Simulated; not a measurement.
# CH2LiSi: results and run times by method

CH2LiSi (SMILES [Li][C+]=[SiH2]) has 5 atoms, and is taken here with a charge of +1 and with spin multiplicity 1. A run at the r²SCAN-D4/def2-SVP level (51 basis functions) took 0.38 s, on 1 thread of an AMD EPYC 9R45 (Zen 5).

Neighbour distances: Si–C 1.78 Å, Li–C 2.02 Å, Si–H 1.46 Å. Single points, run with an electronic-structure code. Hardware for each run: 1 thread of an AMD EPYC 9R45 (Zen 5).

| Method | Basis | Energy (hartree) | Wall time | Notes |
| --- | --- | --- | --- | --- |
| r²SCAN-D4 | def2-SVP (51 functions) | −335.73148 | 0.38 s | no search from other starts |
| HF | STO-3G (21 functions) | −331.18114 | 1.4 s |  |

No ratio is drawn from the two times, since the runs differ in settings.

The r²SCAN-D4/def2-SVP run was launched with `dft run input.yaml --threads 1 --pin off --max-ram 2610MiB --events-out events.jsonl --progress --plain --runs-dir runs`.

Times are wall-clock times, each measured once on a host shared with other jobs, which makes it rough. The times of the program are those of a development build of December 2026. Unless noted, its times include a search for a lower state from other starts. The results hold for the settings shown, and need not be converged.
